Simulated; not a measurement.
CCl3GeNO at 11 levels of theory: results, times and hardware

CCl3GeNO (SMILES O=C=[N][Ge]([Cl])([Cl])[Cl]) has 7 atoms, and is taken here as neutral and with spin multiplicity 1. A run at the CCSD(T)/def2-TZVPP level (267 basis functions) needed 8.4 min, on 4 threads of an Arm Neoverse V2. Every run below took under ten minutes.

Neighbour distances: Ge–Cl 2.11 to 2.12 Å, Ge–N 1.80 Å, C–O 1.16 Å, C–N 1.21 Å. Single points, computed with an electronic-structure code. Each one ran with 4 threads of an Arm Neoverse V2.

Method     Basis                       Energy (hartree)  Correlation energy (hartree)  HOMO–LUMO gap (eV)  Dipole (D)  Wall time  Notes
BLYP-D4    def2-TZVPP (267 functions)  −3626.00754       –                             4.85                –           3.1 s
revPBE-D4  def2-TZVPP (267 functions)  −3625.52879       –                             4.98                –           3.1 s
B97M-V     def2-TZVPP (267 functions)  −3625.19504       –                             5.67                –           12 s
r²SCAN-D4  def2-TZVPP (267 functions)  −3625.78979       –                             5.52                0.56        8.0 s      also forces
HSE06-D4   def2-TZVPP (267 functions)  −3625.04631       –                             6.60                –           7.0 s
PBE0-D4    def2-TZVPP (267 functions)  −3625.07616       –                             7.37                –           7.0 s
ωB97X-V    def2-TZVPP (267 functions)  −3625.51506       –                             12.00               –           14 s
B2PLYP     def2-TZVPP (267 functions)  −3625.09756       –                             –                   –           9.5 s      27 frozen orbitals
MP2        def2-QZVPP (470 functions)  −3623.14569       −1.72387                      –                   –           33 s       27 frozen orbitals
RPA@PBE    def2-TZVPP (267 functions)  −3623.33455       −2.10176                      –                   –           8.0 s      27 frozen orbitals
CCSD(T)    def2-TZVPP (267 functions)  −3622.79286       −1.45757                      –                   –           8.4 min    27 frozen orbitals

At the same numerical settings on the same kind of machine, B2PLYP/def2-TZVPP took about 3.1 times as long as BLYP-D4/def2-TZVPP, RPA@PBE/def2-TZVPP about 2.6 times and CCSD(T)/def2-TZVPP about 160 times. No ratio to BLYP-D4/def2-TZVPP is drawn for r²SCAN-D4/def2-TZVPP or MP2/def2-QZVPP, since the runs differ in settings.

The CCSD(T)/def2-TZVPP run was launched with:
    dft run in.yaml --threads 4 --pin off --events-out ev --progress --plain --max-ram 11315MiB

Each time is the wall time of a single run on a host shared with other jobs, which makes it rough. The times of the program are those of a development build of December 2026. Unless noted, its times include a search for a lower state from other starts. The results hold for the settings shown, and need not be converged.
